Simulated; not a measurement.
# What PBEsol and HSE06 cost for Be31AlSe32

The system is a supercell of composition Be31AlSe32 with a charge of +1 per cell. A run at the HSE06 level (64 atoms, 1×1×1 shifted k mesh) needed 18 s, on one NVIDIA GB200 GPU and 8 threads of an Arm Neoverse V2. Every run below took under a minute.

Cell: 64 atoms, edges of 10.258 Å, angles of 90°, 16.86 Å³ per atom. Single point with forces, populations and analysis of states, computed with an electronic-structure code. Settings: plane waves to 420 eV with PAW; a 1×1×1 shifted k mesh; no spin polarisation; symmetry off. HSE06 took 18 s on one NVIDIA GB200 GPU and 8 threads of an Arm Neoverse V2. Result: gap 4.23 eV, largest force 0.165 eV/Å.

Starting cell: 64 atoms, edges of 10.258 Å, angles of 90°, 16.86 Å³ per atom. Its atoms' positions may differ from those above. Relaxation of the atoms, computed with an electronic-structure code. Further output: populations. Settings: plane waves to 420 eV with PAW; a 1×1×1 shifted k mesh; no spin polarisation; symmetry off. PBEsol took 3.2 s on one NVIDIA GB200 GPU and 8 threads of an Arm Neoverse V2. Result: gap 3.21 eV.

The HSE06 run was launched with `dft run in.yaml --threads 8 --pin off --max-ram 118750MiB --runs-dir r --events-out ev --progress --plain --backend cuda --devices 0, --max-vram 170GiB`.

Times are wall-clock times, each measured once on a shared host, where other jobs can slow it. Other jobs may have used the GPU too. The times of the program are those of a development build of December 2026. Gaps lie between the cell's highest filled and lowest empty level on the k mesh. The results hold for the settings shown, and need not be converged.
